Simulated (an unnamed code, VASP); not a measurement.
# How long does r²SCAN take for YbPd?

The system is a periodic cell of composition YbPd. A run at the r²SCAN level (32 atoms, 3×3×3 k mesh) took 48 s in the unnamed code, on 8 threads of an Arm Neoverse V1.

Cell: 32 atoms, space group Pm-3m, edges of 9.797 Å, angles of 60°, 20.78 Å³ per atom. Single point with forces, stress and fields on a grid, computed with the unnamed code. Settings: plane waves to 500 eV with PAW; a 3×3×3 k mesh; no spin polarisation. r²SCAN took 48 s on 8 threads of an Arm Neoverse V1. Result: no gap, pressure 0.0 GPa.

Another cell: 32 atoms, space group Pm-3m, edges of 9.694 Å, angles of 60°, 20.13 Å³ per atom. Single point, computed with VASP 6.6.1. Settings: plane waves to 600 eV with PAW (Pd, Yb); a 3×3×3 k mesh; no spin polarisation; PBEsol. Result: no gap, pressure −0.2 GPa.

The r²SCAN run was launched with `dft run input.yaml --threads 8 --pin off --max-ram 14336MiB --backend cpu --events-out ev --progress --plain --runs-dir out`.

Times are wall-clock times, each measured once on a shared host, where other jobs can slow it. The unnamed code was a development build of December 2026, and later builds may differ in speed. Results belong to these settings; their convergence is not shown here.
